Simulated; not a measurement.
The cost of calculations on AlH2SeOCl

AlH2SeOCl (SMILES [OH][Al]([Cl])[SeH]) has 6 atoms, and is taken here as neutral and with spin multiplicity 3, which need not be its ground state. A run at the PBE0/def2-TZVPD level (204 basis functions) took 24 s, on 2 threads of an Intel Xeon 6975P-C (Granite Rapids).

Neighbour distances include: Al–Se 2.29 Å, Al–Cl 2.10 Å, Al–O 1.69 Å, Se–H 1.47 Å. Single point, computed with an electronic-structure code. Settings: def2-TZVPD (204 functions); unrestricted. PBE0 took 24 s on 2 threads of an Intel Xeon 6975P-C (Granite Rapids). Result: energy −3180.03046 hartree.

Another geometry was used too. Neighbour distances include: Al–Se 2.30 Å, Al–Cl 2.03 Å, Al–O 1.64 Å, Se–H 1.44 Å. Single point, run with an electronic-structure code. Settings: def2-SVP (92 functions); unrestricted; no search from other starts. r²SCAN-D4 took 2.7 s on 2 threads of an Intel Xeon 6975P-C (Granite Rapids). Result: energy −3179.91014 hartree.

The PBE0/def2-TZVPD run was launched with:
    dft run input.yaml --threads 2 --pin off --max-ram 4350MiB --events-out events.jsonl --progress --plain --runs-dir runs

Times are wall-clock times, each measured once on a shared host, where other jobs can slow it. The program was a development build of December 2026, and later builds may differ in speed. Unless noted, its times include a search for a lower state from other starts. The results hold for the settings shown, and need not be converged.
